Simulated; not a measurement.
# C2NSi at 2 levels of theory: results, times and hardware

C2NSi (SMILES [C]#CN=[Si]) has 4 atoms, and is taken here as neutral and with spin multiplicity 2. A run at the r²SCAN-D4/def2-SVP level (60 basis functions) needed 1.4 s, on 1 thread of an Intel Xeon 6975P-C (Granite Rapids). Every run below took under ten seconds.

Neighbour distances: Si–N 1.62 Å, C–N 1.28 Å, C–C 1.24 Å. Single points, computed with an electronic-structure code. Settings: unrestricted. Each run used 1 thread of an Intel Xeon 6975P-C (Granite Rapids).

| Method | Basis | Energy (hartree) | Wall time | Notes |
| --- | --- | --- | --- | --- |
| r²SCAN-D4 | def2-SVP (60 functions) | −419.96994 | 1.4 s | no search from other starts |
| HF | STO-3G (24 functions) | −413.94670 | 0.54 s |  |

No cost ratio is given, since the runs differ in settings. ⟨S²⟩ of the unrestricted determinant reaches 2.02, against 0.75 for a pure spin state.

The r²SCAN-D4/def2-SVP run was launched with `dft run input.yaml --threads 1 --pin off --max-ram 2610MiB --events-out events.jsonl --progress --plain --runs-dir runs`.

Each time is the wall time of a single run on a host shared with other jobs, which makes it rough. The times of the program are those of a development build of December 2026. Unless noted, its times include a search for a lower state from other starts. The results hold for the settings shown, and need not be converged.
